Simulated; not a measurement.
# How long does PBE-QIDH take for C4H12MoN2O2?

C4H12MoN2O2 has 21 atoms, and is taken here with a charge of +1 and with spin multiplicity 2. A run at the PBE-QIDH/def2-mTZVPP level (265 basis functions) took 40 s, on one NVIDIA H100 GPU and 2 threads of an AMD EPYC 7R13 (Zen 3). Every run below took under a minute.

Neighbour distances: Mo–O 1.72 Å, Mo–N 1.95 Å, C–N 1.45 Å, C–H 1.11 to 1.12 Å. Single points, computed with an electronic-structure code. Settings: unrestricted; core potential. Each run used one NVIDIA H100 GPU and 2 threads of an AMD EPYC 7R13 (Zen 3).
- PBE-D4 (def2-TZVP, 360 functions; no search from other starts; started from an earlier run): 7.0 s; energy −487.39050 hartree
- PBE0-D4 (def2-TZVP, 360 functions; no search from other starts): 10 s; energy −487.32297 hartree
- ωB97M-V (def2-TZVP, 360 functions; no search from other starts; started from an earlier run): 22 s; energy −487.51162 hartree
- PBE-QIDH (def2-mTZVPP, 265 functions; 8 frozen orbitals; also forces): 40 s; energy −486.99576 hartree

No ratio to PBE-D4/def2-TZVP is drawn for PBE0-D4/def2-TZVP, ωB97M-V/def2-TZVP or PBE-QIDH/def2-mTZVPP, because of different settings or a start from an earlier run. ⟨S²⟩ of the unrestricted determinant reaches 1.15, against 0.75 for a pure spin state.

The PBE-QIDH/def2-mTZVPP run was launched with `dft run in.yaml --threads 2 --pin off --events-out ev --progress --plain --max-ram 32768MiB --backend cuda --devices 0, --max-vram 18GiB`.

Times are wall-clock times, each measured once on a shared host, where other jobs can slow it. Other jobs may have used the GPU too. The program was a development build of December 2026, and later builds may differ in speed. Unless noted, its times include a search for a lower state from other starts. Results belong to these settings; their convergence is not shown here.
